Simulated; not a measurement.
# How long does PBE0 take for C10H2F12MoO6?

C10H2F12MoO6 has 31 atoms, and is taken here with a charge of −1 and with spin multiplicity 2. A run at the PBE0-D4/def2-TZVP level (920 basis functions) took 25 s, on one NVIDIA H100 GPU and 2 threads of an AMD EPYC 7R13 (Zen 3). Every run below took under a minute.

Neighbour distances include: Mo–O 1.68 to 2.25 Å, C–F 1.33 to 1.34 Å, C–O 1.25 to 1.28 Å, C–C 1.39 to 1.54 Å. Single points, run with an electronic-structure code. Settings: def2-TZVP (920 functions); unrestricted; no search from other starts; density fitting; core potential. Each one ran with one NVIDIA H100 GPU and 2 threads of an AMD EPYC 7R13 (Zen 3).
- BLYP-D4 (started from an earlier run): 15 s; energy −2100.94681 hartree
- PBE-D4 (started from an earlier run): 17 s; energy −2099.19373 hartree
- PBE0-D4: 25 s; energy −2099.07830 hartree

No ratio to PBE-D4 is drawn for PBE0-D4, since the runs differ in settings.

The PBE0-D4 run was launched with `dft run in.yaml --threads 2 --pin off --events-out ev --progress --plain --max-ram 32768MiB --backend cuda --devices 0, --max-vram 18GiB`.

Each time is the wall time of a single run on a host shared with other jobs, which makes it rough. Other jobs may have used the GPU too. The times of the program are those of a development build of December 2026. The results hold for the settings shown, and need not be converged.
